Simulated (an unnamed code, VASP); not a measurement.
How long does HSE06 take for Cd3Zn3Te6?

The system is an interface cell of composition Cd3Zn3Te6. A run at the HSE06+SOC level (12 atoms, 4×4×1 k mesh) took 33 s in the unnamed code, on one NVIDIA GB200 GPU and 8 threads of an Arm Neoverse V2.

Cell: 12 atoms, edges of 4.289, 4.289 and 22.373 Å, angles of 90°, 90° and 120°. Single point with forces, populations and analysis of states, run with the unnamed code. Settings: plane waves to 420 eV with PAW; a 4×4×1 k mesh; noncollinear spin. HSE06+SOC took 33 s on one NVIDIA GB200 GPU and 8 threads of an Arm Neoverse V2. Result: gap 1.30 eV, largest force 0.049 eV/Å.

The cell is the same as above. Single point with forces and stress, computed with VASP 6.6.1. Settings: plane waves to 400 eV with PAW (Cd, Te, Zn); a 6×6×2 k mesh; no spin polarisation; PBEsol. Result: gap 0.60 eV, largest force 0.011 eV/Å.

The HSE06+SOC run was launched with:
    dft run in.yaml --threads 8 --pin off --max-ram 118750MiB --runs-dir r --events-out ev --progress --plain --backend cuda --devices 0, --max-vram 170GiB

Times are wall-clock times, each measured once on a host shared with other jobs, which makes it rough. Other jobs may have used the GPU too. The times of the unnamed code are those of a development build of December 2026. With spin, its times can include a search for a lower state. Gaps lie between the cell's highest filled and lowest empty level on the k mesh. The results hold for the settings shown, and need not be converged.
